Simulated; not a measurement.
# The cost of calculations on C2H10FNSi3

C2H10FNSi3 has 17 atoms, and is taken here as neutral and with spin multiplicity 1. A run at the CCSD(T)/def2-SVP level (160 basis functions) took 32 s, on 4 threads of an Arm Neoverse V2. Every run below took under a minute.

Neighbour distances include: Si–Si 2.62 Å, Si–F 1.64 Å, Si–N 1.75 to 1.76 Å, Si–C 1.87 to 1.92 Å. Single points, run with an electronic-structure code. Hardware for each run: 4 threads of an Arm Neoverse V2.

| Method | Basis | Energy (hartree) | Correlation energy (hartree) | Wall time | Notes |
| --- | --- | --- | --- | --- | --- |
| MP2 | def2-TZVPP (390 functions) | −1103.65850 | −1.16847 | 11 s | 19 frozen orbitals |
| CCSD(T) | def2-SVP (160 functions) | −1102.92206 | −1.02920 | 32 s | 19 frozen orbitals |

No ratio is drawn from the two times, since the runs differ in settings.

Another geometry was used too. Neighbour distances include: Si–Si 2.70 Å, Si–F 1.62 Å, Si–N 1.74 Å, Si–C 1.89 to 1.92 Å. Single point, run with an electronic-structure code. Settings: def2-SVP (160 functions); no search from other starts. r²SCAN-D4 took 2.2 s on 4 threads of an Arm Neoverse V2. Result: energy −1104.73830 hartree.

The CCSD(T)/def2-SVP run was launched with `dft run input.yaml --threads 4 --pin off --max-ram 7830MiB --events-out events.jsonl --progress --plain --runs-dir runs`.

Times are wall-clock times, each measured once on a shared host, where other jobs can slow it. The program was a development build of December 2026, and later builds may differ in speed. Unless noted, its times include a search for a lower state from other starts. The results hold for the settings shown, and need not be converged.
